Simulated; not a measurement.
How long does HSE06 take for MgLa34O54?

The system is a supercell of composition MgLa34O54 with a charge of −4 per cell. A run at the HSE06 level (89 atoms, 1×1×1 k mesh) finished in 14 min, on 8 threads of an Intel Xeon at 2.5 GHz (Skylake/Cascade Lake).

Cell: 89 atoms, edges of 11.822, 11.822 and 12.376 Å, angles of 90°, 90° and 120°, 16.83 Å³ per atom. Single points with forces, computed with an electronic-structure code. Settings: no spin polarisation.

Method  Basis                         k mesh         Gap (eV)  Largest force (eV/Å)  Wall time  Hardware
PBE     PAW (an earlier set), 420 eV  1×1×1 shifted  3.79      0.041                 4.4 s      1 × NVIDIA H100 + 4 threads, AMD EPYC 7R13 (Zen 3)
r²SCAN  PAW (an earlier set), 500 eV  1×1×1          4.11      0.110                 3.5 s      1 × NVIDIA H100 + 4 threads, AMD EPYC 7R13 (Zen 3)
HSE06   PAW (an earlier set), 420 eV  1×1×1          5.17      0.200                 14 min     8 threads, Intel Xeon at 2.5 GHz (Skylake/Cascade Lake)
HSE06   PAW (an earlier set), 420 eV  1×1×1          5.17      0.200                 31 s       1 × NVIDIA H100 + 4 threads, AMD EPYC 7R13 (Zen 3)

No ratio to PBE is drawn for r²SCAN, HSE06 (CPU) or HSE06 (GPU), since the runs differ in hardware or settings.

The HSE06 (CPU) run was launched with:
    dft run input.yaml --threads 8 --pin off --max-ram 19783MiB --backend cpu --events-out ev --progress --plain --runs-dir out

Each time is the wall time of a single run on a host shared with other jobs, which makes it rough. Other jobs may have used the GPU too. The program was a development build of December 2026, and later builds may differ in speed. Gaps lie between the cell's highest filled and lowest empty level on the k mesh. The results hold for the settings shown, and need not be converged.
